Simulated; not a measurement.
# The cost of calculations on C4H6BrCl

C4H6BrCl (SMILES ClCC1(Br)CC1) has 12 atoms, and is taken here as neutral and with spin multiplicity 1. A run at the r²SCAN-D4/def2-SVP level (136 basis functions) needed 1.9 s, on 4 threads of an Arm Neoverse V1. Every run below took under ten seconds.

Neighbour distances: C–Br 1.95 Å, C–Cl 1.78 Å, C–C 1.49 to 1.51 Å, C–H 1.08 to 1.09 Å. Single points, computed with an electronic-structure code. Hardware for each run: 4 threads of an Arm Neoverse V1.

| Method | Basis | Energy (hartree) | Wall time | Notes |
| --- | --- | --- | --- | --- |
| r²SCAN-D4 | def2-SVP (136 functions) | −3189.66358 | 1.9 s | no search from other starts |
| HF | STO-3G (53 functions) | −3152.33393 | 0.22 s |  |

No ratio is drawn from the two times, since the runs differ in settings.

The r²SCAN-D4/def2-SVP run was launched with `dft run input.yaml --threads 4 --pin off --max-ram 7830MiB --events-out events.jsonl --progress --plain --runs-dir runs`.

Each time is the wall time of a single run on a shared host, where other jobs can slow it. The times of the program are those of a development build of December 2026. Unless noted, its times include a search for a lower state from other starts. The results hold for the settings shown, and need not be converged.
